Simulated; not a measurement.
C4H11B: results and run times by method

C4H11B has 16 atoms, and is taken here as neutral and with spin multiplicity 1. A run at the CCSD(T)/def2-SVP level (125 basis functions) finished in 9.0 s, on 4 threads of an Arm Neoverse V2, building on an earlier run. Every run below took under ten seconds.

Neighbour distances: C–C 1.55 Å, B–C 1.58 to 1.59 Å, C–H 1.11 to 1.12 Å. Single points, computed with an electronic-structure code. Settings: no search from other starts; started from an earlier run. Hardware for each run: 4 threads of an Arm Neoverse V2.

Method     Basis                      Energy (hartree)  Correlation energy (hartree)  HOMO–LUMO gap (eV)  Dipole (D)  Wall time  Notes
PBE-D4     def2-TZVP (221 functions)  −183.70288        –                             5.41                0.03        2.0 s      also forces
revPBE-D4  def2-TZVP (221 functions)  −183.94817        –                             5.48                –           1.6 s
r²SCAN-D4  def2-TZVP (221 functions)  −183.85337        –                             6.08                –           3.2 s
HF         def2-TZVP (221 functions)  −182.63618        –                             14.46               –           1.0 s
PBE0-D4    def2-TZVP (221 functions)  −183.74355        –                             7.78                –           2.1 s
ωB97X-V    def2-TZVP (221 functions)  −183.92457        –                             12.41               –           6.5 s
MP2        def2-TZVP (221 functions)  −183.42168        −0.78550                      –                   –           2.0 s      5 frozen orbitals
CCSD(T)    def2-SVP (125 functions)   −183.20630        −0.76147                      –                   –           9.0 s      5 frozen orbitals

No ratio to PBE-D4/def2-TZVP is drawn for the higher levels, since the runs differ in settings.

The CCSD(T)/def2-SVP run was launched with:
    dft run in.yaml --threads 4 --pin off --events-out ev --progress --plain --max-ram 4787MiB

Each time is the wall time of a single run on a shared host, where other jobs can slow it. The times of the program are those of a development build of December 2026. Results belong to these settings; their convergence is not shown here.
